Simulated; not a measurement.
# CaNiGe2: results and run times by method

The system is a crystal of composition CaNiGe2. A relaxation of cell and atoms at the r²SCAN level (8 atoms, 10×10×10 k mesh) needed 19 min, on 1 thread of an Arm Neoverse V1.

Starting cell: 8 atoms, space group Cmcm, edges of 8.800, 8.800 and 4.056 Å, angles of 90°, 90° and 152.3°, 18.25 Å³ per atom. Relaxations of cell and atoms, run with an electronic-structure code. Settings: a 10×10×10 k mesh; no spin polarisation.
- PBE (plane waves to 420 eV with PAW): 8.8 min on 1 thread of an Arm Neoverse V2; relaxed volume 18.77 Å³/atom, no gap
- r²SCAN (plane waves to 500 eV with PAW): 19 min on 1 thread of an Arm Neoverse V1; relaxed volume 18.20 Å³/atom, no gap

No cost ratio is given, since the runs differ in hardware and settings.

The r²SCAN run was launched with `dft run input.yaml --threads 1 --pin off --max-ram 2560MiB --backend cpu --events-out ev --progress --plain --runs-dir out`.

Times are wall-clock times, each measured once on a shared host, where other jobs can slow it. The program was a development build of December 2026, and later builds may differ in speed. Results belong to these settings; their convergence is not shown here.
